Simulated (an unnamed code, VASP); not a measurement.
# MgHf31O64 at 3 levels of theory: results, times and hardware

The system is a supercell of composition MgHf31O64. A run at the HSE06 level (96 atoms, 1×1×1 shifted k mesh) needed 3.1 min in the unnamed code, on one NVIDIA GB300 GPU and 8 threads of an Arm Neoverse V2.

Cell: 96 atoms, edges of 10.192, 10.353 and 10.541 Å, angles of 90°, 99.6° and 90°, 11.42 Å³ per atom. Single points with forces, populations and analysis of states, run with the unnamed code. Settings: a 1×1×1 shifted k mesh; spin-polarised; symmetry off. Each run used one NVIDIA GB300 GPU and 8 threads of an Arm Neoverse V2.
- r²SCAN (plane waves to 500 eV with PAW): 17 s; gap 0.14 eV, largest force 0.222 eV/Å
- HSE06 (plane waves to 420 eV with PAW): 3.1 min; gap 0.38 eV, largest force 1.166 eV/Å

No ratio is drawn from the two times, since the runs differ in settings. At one k point in this cell, the results of HSE06 may be off.

Another structure of this composition: 96 atoms, edges of 10.589, 11.438 and 10.203 Å, angles of 90°, 90° and 62.4°, 11.41 Å³ per atom. Single point with forces and stress, computed with VASP 6.6.1. Settings: plane waves to 520 eV with PAW (Hf_pv, Mg, O); a 1×1×1 k mesh; no spin polarisation; PBE. Result: pressure −2.8 GPa, largest force 0.146 eV/Å.

The HSE06 run was launched with `dft run in.yaml --threads 8 --pin off --max-ram 118750MiB --runs-dir r --events-out ev --progress --plain --backend cuda --devices 0,`.

Times are wall-clock times, each measured once on a shared host, where other jobs can slow it. Other jobs may have used the GPU too. The times of the unnamed code are those of a development build of December 2026. With spin, its times can include a search for a lower state. Gaps lie between the cell's highest filled and lowest empty level on the k mesh. Some runs may not have reached the lowest state. The results hold for the settings shown, and need not be converged.
